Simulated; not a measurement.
# C8H19InO2: results and run times by method

C8H19InO2 has 30 atoms, and is taken here as neutral and with spin multiplicity 1. A run at the MP2/def2-SVP level (261 basis functions) finished in 9.0 s, on 4 threads of an Arm Neoverse V2, building on an earlier run.

Neighbour distances include: In–O 2.49 Å, C–O 1.43 Å, C–C 1.53 to 1.55 Å, In–H 1.74 to 1.75 Å. Single points, computed with an electronic-structure code. Settings: no search from other starts; core potential; started from an earlier run. Each one ran with 4 threads of an Arm Neoverse V2.
- PBE-D4 (def2-TZVP, 474 functions): 10 s; energy −656.41562 hartree, HOMO–LUMO gap 5.47 eV
- r²SCAN-D4 (def2-TZVP, 474 functions; also forces): 22 s; energy −656.80446 hartree, HOMO–LUMO gap 6.16 eV, dipole 0.69 D
- BHLYP-D4 (def2-TZVP, 474 functions): 23 s; energy −656.66689 hartree, HOMO–LUMO gap 9.33 eV
- PBE0-D4 (def2-TZVP, 474 functions): 23 s; energy −656.47110 hartree, HOMO–LUMO gap 7.47 eV
- r²SCAN0-D4 (def2-TZVP, 474 functions): 31 s; energy −656.72518 hartree, HOMO–LUMO gap 7.92 eV
- MP2 (def2-SVP, 261 functions; 14 frozen orbitals): 9.0 s; energy −654.14885 hartree, correlation energy −1.60746 hartree

No ratio to PBE-D4/def2-TZVP is drawn for the higher levels, because of different settings or a start from an earlier run.

The MP2/def2-SVP run was launched with `dft run in.yaml --threads 4 --pin off --events-out ev --progress --plain --max-ram 6963MiB`.

Each time is the wall time of a single run on a shared host, where other jobs can slow it. The times of the program are those of a development build of December 2026. The results hold for the settings shown, and need not be converged.
